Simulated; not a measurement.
# C2H3BS at 6 levels of theory: results, times and hardware

C2H3BS has 7 atoms, and is taken here as neutral and with spin multiplicity 1. A run at the CCSD(T)/def2-TZVPP level (177 basis functions) finished in 33 s, on 2 threads of an Arm Neoverse V2. Every run below took under a minute.

Neighbour distances include: B–S 1.74 Å, C–C 1.27 Å, B–C 1.37 Å, S–H 1.35 Å. No bond of normal length joins C2HBS and H2, which come within 2.65 Å. Single points, run with an electronic-structure code. Settings: def2-TZVPP (177 functions). Hardware for each run: 2 threads of an Arm Neoverse V2.
- PBE-D4: 1.5 s; energy −500.63263 hartree
- r²SCAN-D4: 3.3 s; energy −500.85146 hartree
- B3LYP-D4: 2.3 s; energy −500.98279 hartree
- PBE0-D4: 2.3 s; energy −500.66718 hartree, HOMO–LUMO gap 4.96 eV
- ωB97M-V: 7.0 s; energy −500.87591 hartree
- CCSD(T) (8 frozen orbitals): 33 s; energy −500.22943 hartree, correlation energy −0.63967 hartree

At the same numerical settings on the same kind of machine, r²SCAN-D4 took about 2.2 times as long as PBE-D4, ωB97M-V about 4.7 times and CCSD(T) about 22 times.

The CCSD(T) run was launched with `dft run in.yaml --threads 2 --pin off --events-out ev --progress --plain --max-ram 4352MiB`.

Each time is the wall time of a single run on a shared host, where other jobs can slow it. The program was a development build of December 2026, and later builds may differ in speed. Unless noted, its times include a search for a lower state from other starts. Results belong to these settings; their convergence is not shown here.
